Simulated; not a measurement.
# Timings for C2H5MgSi: r²SCAN, CCSD(T) and more

C2H5MgSi (SMILES C[CH]1[Mg][SiH+]1) has 9 atoms, and is taken here with a charge of +1 and with spin multiplicity 1. A run at the CCSD(T)/def2-TZVP level (161 basis functions) finished in 43 s, on 2 threads of an Arm Neoverse V2.

Neighbour distances include: Mg–Si 2.51 Å, Si–C 1.91 Å, Mg–C 2.23 Å, C–C 1.49 Å. Single points, computed with an electronic-structure code. Hardware for each run: 2 threads of an Arm Neoverse V2.

| Method | Basis | Energy (hartree) | Wall time | Notes |
| --- | --- | --- | --- | --- |
| r²SCAN-D4 | def2-SVP (89 functions) | −568.14058 | 1.6 s | no search from other starts |
| HF | STO-3G (33 functions) | −560.21887 | 0.12 s |  |

No ratio is drawn from the two times, since the runs differ in settings.

Another geometry was used too. Neighbour distances include: Mg–Si 2.46 Å, Si–C 1.82 Å, Mg–C 2.45 Å, C–C 1.49 Å. Single point, computed with an electronic-structure code. Settings: def2-TZVP (161 functions). CCSD(T) (8 frozen orbitals) took 43 s on 2 threads of an Arm Neoverse V2. Result: energy −567.61094 hartree, correlation energy −0.69779 hartree.

The CCSD(T)/def2-TZVP run was launched with `dft run input.yaml --threads 2 --pin off --max-ram 4350MiB --events-out events.jsonl --progress --plain --runs-dir runs`.

Each time is the wall time of a single run on a host shared with other jobs, which makes it rough. The program was a development build of December 2026, and later builds may differ in speed. Unless noted, its times include a search for a lower state from other starts. Results belong to these settings; their convergence is not shown here.
